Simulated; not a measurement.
# GaH4SCl: results and run times by method

GaH4SCl has 7 atoms, and is taken here as neutral and with spin multiplicity 1. A geometry optimisation at the PBE0/def2-SVP level (88 basis functions) finished in 16 s, on 2 threads of an Arm Neoverse V2.

Neighbour distances at the start: Ga–S 2.26 Å, Ga–H 1.56 Å, Cl–H 1.34 Å, S–H 1.35 Å. No bond of normal length joins GaH3S and HCl, which come within 2.60 Å. Geometry optimisation, run with an electronic-structure code. Settings: def2-SVP (88 functions). PBE0 took 16 s on 2 threads of an Arm Neoverse V2. Result: energy −2784.61590 hartree, dipole 0.92 D.

Neighbour distances at the start: Ga–S 2.27 Å, Ga–H 1.57 Å, Cl–H 1.35 Å, S–H 1.37 Å. No bond of normal length joins GaH3S and HCl, which come within 2.60 Å. Geometry optimisation, run with an electronic-structure code. Settings: def2-mTZVP (92 functions). BLYP-D4 took 8.8 s on 2 threads of an Intel Xeon Platinum 8559C (Emerald Rapids). Result: energy −2785.74936 hartree, dipole 1.04 D.

The PBE0/def2-SVP run was launched with `dft run input.yaml --threads 2 --pin off --max-ram 3072MiB --backend cpu --events-out ev --progress --plain --runs-dir out`.

Times are wall-clock times, each measured once on a host shared with other jobs, which makes it rough. The program was a development build of December 2026, and later builds may differ in speed. Unless noted, its times include a search for a lower state from other starts. Results belong to these settings; their convergence is not shown here.
